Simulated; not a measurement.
# CHF2KS: results and run times by method

CHF2KS has 6 atoms, and is taken here as neutral and with spin multiplicity 1. A run at the CCSD(T)/def2-SVP level (89 basis functions) needed 11 s, on 1 thread of an Arm Neoverse V2. Every run below took under a minute.

Neighbour distances include: K–S 3.06 Å, K–F 2.26 to 2.94 Å, K–C 3.28 Å, C–S 1.59 Å. Single points, run with an electronic-structure code. Each run used 1 thread of an Arm Neoverse V2.
- PBE0 (def2-TZVPD, 208 functions; also forces): 14 s; energy −1236.10931 hartree, HOMO–LUMO gap 5.50 eV, dipole 6.88 D
- MP2 (def2-TZVPP, 182 functions; 13 frozen orbitals): 7.2 s; energy −1235.14985 hartree, correlation energy −1.02527 hartree
- CCSD(T) (def2-SVP, 89 functions; 13 frozen orbitals): 11 s; energy −1234.35517 hartree, correlation energy −0.74672 hartree

No ratio to PBE0/def2-TZVPD is drawn for MP2/def2-TZVPP or CCSD(T)/def2-SVP, since the runs differ in settings.

The CCSD(T)/def2-SVP run was launched with `dft run input.yaml --threads 1 --pin off --max-ram 2610MiB --events-out events.jsonl --progress --plain --runs-dir runs`.

Each time is the wall time of a single run on a host shared with other jobs, which makes it rough. The times of the program are those of a development build of December 2026. Unless noted, its times include a search for a lower state from other starts. The results hold for the settings shown, and need not be converged.
